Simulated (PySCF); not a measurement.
# C3H11GaS at 2 levels of theory: results, times and hardware

C3H11GaS (SMILES CC[S+](C)[GaH3-]) has 16 atoms, and is taken here as neutral and with spin multiplicity 1. An NMR calculation at the PBE0/pcSseg-1 level (171 basis functions) took 22 s in PySCF, on 1 thread of an Arm Neoverse V1. Every run below took under a minute.

Neighbour distances include: Ga–S 2.47 Å, C–S 1.82 to 1.84 Å, C–C 1.52 Å, Ga–H 1.54 to 1.56 Å. NMR calculations, computed with PySCF 2.14.0 (with in-house routines). Settings: density fitting. Each run used 1 thread of an Arm Neoverse V1.

| Method | Basis | Mean C shielding (ppm) | Mean H shielding (ppm) | HOMO–LUMO gap (eV) | Wall time | Notes |
| --- | --- | --- | --- | --- | --- | --- |
| PBE0 | pcSseg-1 (171 functions) | 157.9 | 29.04 | 7.75 | 22 s | also field gradients |
| ωB97X-D | def2-TZVP (244 functions) | 160.9 | 29.32 | 11.26 | 47 s |  |

No cost ratio is given, since the runs differ in settings.

Each time is the wall time of a single run on a shared host, where other jobs can slow it. The results hold for the settings shown, and need not be converged.
